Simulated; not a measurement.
# What PBE and CCSD(T) cost for CH3BZn

CH3BZn has 6 atoms, and is taken here as neutral and with spin multiplicity 1. A run at the CCSD(T)/def2-TZVPP level (168 basis functions) finished in 35 s, on 2 threads of an Arm Neoverse V2. Every run below took under a minute.

Neighbour distances include: Zn–C 1.96 Å, Zn–B 2.44 Å, B–C 1.34 Å, Zn–H 1.54 Å. Single points, run with an electronic-structure code. Settings: def2-TZVPP (168 functions). Each one ran with 2 threads of an Arm Neoverse V2.
- PBE-D4: 2.0 s; energy −1843.74451 hartree
- r²SCAN-D4: 4.3 s; energy −1844.05158 hartree
- B3LYP-D4: 2.7 s; energy −1844.17460 hartree
- PBE0-D4: 2.6 s; energy −1843.77132 hartree, HOMO–LUMO gap 5.58 eV
- ωB97M-V: 9.0 s; energy −1843.97538 hartree
- CCSD(T) (11 frozen orbitals): 35 s; energy −1842.82464 hartree, correlation energy −0.77763 hartree

At the same numerical settings on the same kind of machine, r²SCAN-D4 took about 2.1 times as long as PBE-D4, ωB97M-V about 4.5 times and CCSD(T) about 17 times.

The CCSD(T) run was launched with `dft run in.yaml --threads 2 --pin off --events-out ev --progress --plain --max-ram 4352MiB`.

Times are wall-clock times, each measured once on a host shared with other jobs, which makes it rough. The program was a development build of December 2026, and later builds may differ in speed. Unless noted, its times include a search for a lower state from other starts. The results hold for the settings shown, and need not be converged.
